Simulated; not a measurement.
# The cost of calculations on NbMo3S8

The system is a crystal of composition NbMo3S8. A run at the r²SCAN level (12 atoms, 12×12×2 k mesh) took 23 s, on 4 threads of an AMD EPYC 9B45 (Zen 5). Every run below took under a minute.

Cell: 12 atoms, space group P-3m1, edges of 3.256, 3.256 and 26.556 Å, angles of 90°, 90° and 120°, 20.31 Å³ per atom. Single points with forces, stress, bands on a path, DOS and populations, run with an electronic-structure code. Settings: a 12×12×2 k mesh; no spin polarisation. Hardware for each run: 4 threads of an AMD EPYC 9B45 (Zen 5).

| Method | Basis | Gap (eV) | Pressure (GPa) | Largest force (eV/Å) | Wall time | Notes |
| --- | --- | --- | --- | --- | --- | --- |
| PBE | PAW, 420 eV | none | 0.0 | 0.002 | 13 s | also fields on a grid |
| r²SCAN | PAW, 500 eV | none | −0.9 | 0.222 | 23 s |  |

No cost ratio is given, since the runs differ in settings.

The r²SCAN run was launched with `dft run input.yaml --threads 4 --pin off --max-ram 8192MiB --backend cpu --events-out ev --progress --plain --runs-dir out`.

Times are wall-clock times, each measured once on a host shared with other jobs, which makes it rough. The times of the program are those of a development build of December 2026. The results hold for the settings shown, and need not be converged.
